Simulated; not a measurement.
# How long does r²SCAN take for Na3Cu?

The system is a crystal of composition Na3Cu. A relaxation of cell and atoms at the r²SCAN level (4 atoms, 10×10×10 k mesh) needed 37 s, on 1 thread of an Intel Xeon 6975P-C (Granite Rapids).

Starting cell: 4 atoms, space group Pm-3m, edges of 4.646 Å, angles of 90°, 25.07 Å³ per atom. Relaxations of cell and atoms, computed with an electronic-structure code. Settings: a 10×10×10 k mesh; no spin polarisation. Each one ran with 1 thread of an Intel Xeon 6975P-C (Granite Rapids).
- PBE (plane waves to 420 eV with PAW; also fields on a grid): 27 s; relaxed volume 26.22 Å³/atom, no gap
- r²SCAN (plane waves to 500 eV with PAW): 37 s; relaxed volume 25.67 Å³/atom, no gap

No ratio is drawn from the two times, since the runs differ in settings.

The r²SCAN run was launched with `dft run input.yaml --threads 1 --pin off --max-ram 2560MiB --backend cpu --events-out ev --progress --plain --runs-dir out`.

Each time is the wall time of a single run on a host shared with other jobs, which makes it rough. The program was a development build of December 2026, and later builds may differ in speed. Results belong to these settings; their convergence is not shown here.
